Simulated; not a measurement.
# GeSi2H5 at 3 levels of theory: results, times and hardware

GeSi2H5 (SMILES [SiH2]=[Ge+][SiH3]) has 8 atoms, and is taken here with a charge of +1 and with spin multiplicity 1. A run at the PBE0/def2-TZVPD level (185 basis functions) finished in 4.2 s, on 2 threads of an Intel Xeon Platinum 8259CL (Cascade Lake). Every run below took under ten seconds.

Neighbour distances: Ge–Si 2.40 to 2.50 Å, Si–H 1.47 Å. Single points, computed with an electronic-structure code. Each run used 2 threads of an Intel Xeon Platinum 8259CL (Cascade Lake).
- r²SCAN-D4 (def2-SVP, 93 functions; no search from other starts): 1.5 s; energy −2658.14037 hartree, HOMO–LUMO gap 1.91 eV
- HF (STO-3G, 41 functions): 0.26 s; energy −2625.63587 hartree

No cost ratio is given, since the runs differ in settings.

Another geometry was used too. Neighbour distances: Ge–Si 2.33 to 2.45 Å, Si–H 1.50 Å. Single point, run with an electronic-structure code. Settings: def2-TZVPD (185 functions). PBE0 took 4.2 s on 2 threads of an Intel Xeon Platinum 8259CL (Cascade Lake). Result: energy −2658.13711 hartree.

The PBE0/def2-TZVPD run was launched with `dft run input.yaml --threads 2 --pin off --max-ram 4350MiB --events-out events.jsonl --progress --plain --runs-dir runs`.

Times are wall-clock times, each measured once on a host shared with other jobs, which makes it rough. The program was a development build of December 2026, and later builds may differ in speed. Unless noted, its times include a search for a lower state from other starts. Results belong to these settings; their convergence is not shown here.
